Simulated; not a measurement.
# CH4OSi2 at 6 levels of theory: results, times and hardware

CH4OSi2 has 8 atoms, and is taken here as neutral and with spin multiplicity 1. A run at the CCSD(T)/def2-TZVPP level (202 basis functions) took 86 s, on 2 threads of an Arm Neoverse V1.

Neighbour distances: Si–O 2.06 Å, Si–C 1.72 to 1.75 Å, Si–H 1.50 to 1.52 Å, O–H 0.96 to 0.97 Å. Single points, run with an electronic-structure code. Settings: def2-TZVPP (202 functions). Each one ran with 2 threads of an Arm Neoverse V1.
- PBE-D4: 2.7 s; energy −694.22254 hartree
- r²SCAN-D4: 6.0 s; energy −694.52378 hartree
- B3LYP-D4: 3.7 s; energy −694.69361 hartree
- PBE0-D4: 4.1 s; energy −694.26419 hartree, HOMO–LUMO gap 3.36 eV
- ωB97M-V: 14 s; energy −694.55012 hartree
- CCSD(T) (12 frozen orbitals): 86 s; energy −693.52369 hartree, correlation energy −0.70343 hartree

On like hardware and at like settings, r²SCAN-D4 took about 2.3 times as long as PBE-D4, ωB97M-V about 5.1 times and CCSD(T) about 32 times.

The CCSD(T) run was launched with `dft run in.yaml --threads 2 --pin off --events-out ev --progress --plain --max-ram 4352MiB`.

Each time is the wall time of a single run on a host shared with other jobs, which makes it rough. The program was a development build of December 2026, and later builds may differ in speed. Unless noted, its times include a search for a lower state from other starts. The results hold for the settings shown, and need not be converged.
